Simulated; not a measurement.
# MnSi32C32: results and run times by method

The system is a supercell of composition MnSi32C32 with a charge of −1 per cell. A run at the HSE06 level (65 atoms, 1×1×1 shifted k mesh) needed 11 s, on one NVIDIA GB200 GPU and 8 threads of an Arm Neoverse V2.

Cell: 65 atoms, edges of 8.714 Å, angles of 90°, 10.18 Å³ per atom. Single point with forces, populations and analysis of states, run with an electronic-structure code. Settings: plane waves to 420 eV with PAW; a 1×1×1 shifted k mesh; no spin polarisation; symmetry off. HSE06 took 11 s on one NVIDIA GB200 GPU and 8 threads of an Arm Neoverse V2. Result: largest force 0.588 eV/Å.

At one k point in this cell, the results of HSE06 may be off. The forces show that the atoms are well away from equilibrium.

Starting cell: 65 atoms, edges of 8.714 Å, angles of 90°, 10.18 Å³ per atom. Its atoms' positions may differ from those above. Relaxation of the atoms, computed with an electronic-structure code. Further output: populations. Settings: plane waves to 420 eV with PAW; a 1×1×1 shifted k mesh; no spin polarisation; symmetry off. PBEsol took 10 s on one NVIDIA GB200 GPU and 8 threads of an Arm Neoverse V2. Result: gap 0.12 eV.

The HSE06 run was launched with `dft run in.yaml --threads 8 --pin off --max-ram 118750MiB --runs-dir r --events-out ev --progress --plain --backend cuda --devices 0, --max-vram 170GiB`.

Each time is the wall time of a single run on a shared host, where other jobs can slow it. Other jobs may have used the GPU too. The program was a development build of December 2026, and later builds may differ in speed. Gaps lie between the cell's highest filled and lowest empty level on the k mesh. The 1×1×1 mesh is coarse, and a denser one would cost more. Results belong to these settings; their convergence is not shown here.
